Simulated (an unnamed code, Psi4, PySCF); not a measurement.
# How long does CCSD(T) take for SiBrF?

SiBrF (SMILES F[Si]Br) has 3 atoms, and is taken here as neutral and with spin multiplicity 1. A run at the CCSD(T)/def2-QZVPP level (216 basis functions) took 28 s in the unnamed code, on 4 threads of an Arm Neoverse V1. Every run below took under five minutes.

Neighbour distances: Si–Br 2.25 Å, Si–F 1.60 Å. Single points, run with the unnamed code. Each one ran with 4 threads of an Arm Neoverse V1.

| Method | Basis | Energy (hartree) | Correlation energy (hartree) | HOMO–LUMO gap (eV) | Dipole (D) | Wall time | Notes |
| --- | --- | --- | --- | --- | --- | --- | --- |
| LDA | def2-TZVPP (121 functions) | −2958.28417 | – | 3.24 | – | 0.40 s |  |
| BLYP-D4 | def2-TZVPP (121 functions) | −2963.65677 | – | 3.30 | – | 0.70 s |  |
| B97M-V | def2-TZVPP (121 functions) | −2963.04883 | – | 3.72 | – | 2.5 s |  |
| r²SCAN-D4 | def2-TZVPP (121 functions) | −2963.53940 | – | 3.58 | 0.98 | 1.8 s | also forces |
| HSE06-D4 | def2-TZVPP (121 functions) | −2963.10427 | – | 4.40 | – | 1.1 s |  |
| PBE0-D4 | def2-TZVPP (121 functions) | −2963.10998 | – | 5.17 | – | 0.90 s |  |
| r²SCAN0-D4 | def2-TZVPP (121 functions) | −2963.51912 | – | 5.36 | – | 1.9 s |  |
| PBE-QIDH | def2-TZVPP (121 functions) | −2962.69857 | – | – | – | 1.7 s | 15 frozen orbitals |
| RPA@PBE | def2-TZVPP (121 functions) | −2961.82437 | −0.94568 | – | – | 1.2 s | 15 frozen orbitals |
| CCSD(T) | def2-TZVPP (121 functions) | −2961.57803 | −0.65497 | – | – | 3.3 s | 15 frozen orbitals |
| CCSD(T) | def2-QZVPP (216 functions) | −2961.97235 | −0.98612 | – | – | 28 s | 15 frozen orbitals |

With matching settings and hardware, PBE-QIDH/def2-TZVPP took about 0.67 times as long as B97M-V/def2-TZVPP, RPA@PBE/def2-TZVPP about 0.49 times and CCSD(T)/def2-TZVPP about 1.3 times. A ratio under one can come from fewer iterations or a quieter host. No ratio to B97M-V/def2-TZVPP is drawn for the other higher levels, because of different settings, a very short run or possibly different loads on the hosts.

Neighbour distances: Si–Br 2.25 Å, Si–F 1.60 Å. Single points, run with Psi4 1.11. Settings: density fitting.

| Method | Basis | Energy (hartree) | Correlation energy (hartree) | HOMO–LUMO gap (eV) | Dipole (D) | Hardware | Notes |
| --- | --- | --- | --- | --- | --- | --- | --- |
| PBE-D4 | def2-TZVPP (121 functions) | −2963.00072 | – | 3.29 | 0.98 | 2 threads, AMD EPYC (Zen 3) |  |
| r²SCAN-D4 | def2-TZVPP (121 functions) | −2963.53956 | – | 3.58 | 0.98 | 2 threads, AMD EPYC (Zen 3) |  |
| ωB97M-V | def2-TZVPP (121 functions) | −2963.44630 | – | 9.27 | 1.33 | 2 threads, AMD EPYC (Zen 3) |  |
| MP2 | def2-QZVPP (216 functions) | −2961.95602 | −0.96993 | – | – | 2 threads, AMD EPYC (Zen 3) | 15 frozen orbitals; density fitting for correlation |
| CCSD(T) | def2-TZVPP (121 functions) | −2961.57860 | −0.65567 | – | – | 2 threads, AMD EPYC 7R43 (Zen 3) | 15 frozen orbitals; density fitting for correlation |

No ratio to PBE-D4/def2-TZVPP is drawn for the higher levels, since the runs differ in hardware or settings.

Neighbour distances: Si–Br 2.25 Å, Si–F 1.60 Å. Single points, run with PySCF 2.14.0. Settings: def2-TZVPP (121 functions). Each one ran with 1 thread of an Arm Neoverse V2.

| Method | Energy (hartree) | Correlation energy (hartree) | HOMO–LUMO gap (eV) | Dipole (D) | Notes |
| --- | --- | --- | --- | --- | --- |
| PBE-D4 | −2963.00066 | – | 3.29 | 0.98 |  |
| r²SCAN-D4 | −2963.53940 | – | 3.58 | 0.98 |  |
| B3LYP-D4 | −2963.67646 | – | 4.81 | 1.20 |  |
| B2PLYP | −2963.07245 | – | – | – | 15 frozen orbitals |
| CCSD(T) | −2961.57803 | −0.65497 | – | – | 15 frozen orbitals |

No ratio to PBE-D4 is drawn for the higher levels, since the runs differ in settings.

The CCSD(T)/def2-QZVPP run was launched with `dft run in.yaml --threads 4 --pin off --events-out ev --progress --plain --max-ram 10444MiB`.

Times are wall-clock times, each measured once on a host shared with other jobs, which makes it rough. The times of the unnamed code are those of a development build of December 2026. Unless noted, its times include a search for a lower state from other starts. The results hold for the settings shown, and need not be converged.
